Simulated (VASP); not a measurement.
The cost of calculations on DyTi

The system is a crystal of composition DyTi. A run at the r²SCAN level (2 atoms, 6×6×6 k mesh) took 3.0 min in VASP, with 1 MPI rank on an Intel Xeon Platinum 8488C (Sapphire Rapids). Every run below took under five minutes.

Cell: 2 atoms, space group F-43m, edges of 3.935 Å, angles of 60°, 21.54 Å³ per atom. Single points, run with VASP 6.6.1. Settings: a 6×6×6 k mesh; no spin polarisation. Each one ran with 1 MPI rank on an Intel Xeon Platinum 8488C (Sapphire Rapids).

Method  Basis                    Gap (eV)  Pressure (GPa)  Wall time  Notes
PBE     PAW (Dy, Ti_sv), 600 eV  none      −0.2            29 s       also fields on a grid
r²SCAN  PAW (Dy, Ti_sv), 800 eV  none      −2.4            3.0 min

No cost ratio is given, since the runs differ in settings. The time of r²SCAN includes a first step with PBE, which took 52 s.

Each step of the r²SCAN run was launched with:
    mpirun -np 1 vasp_std > vasp.out

Times are wall-clock times, each measured once on a shared host, where other jobs can slow it. The results hold for the settings shown, and need not be converged.
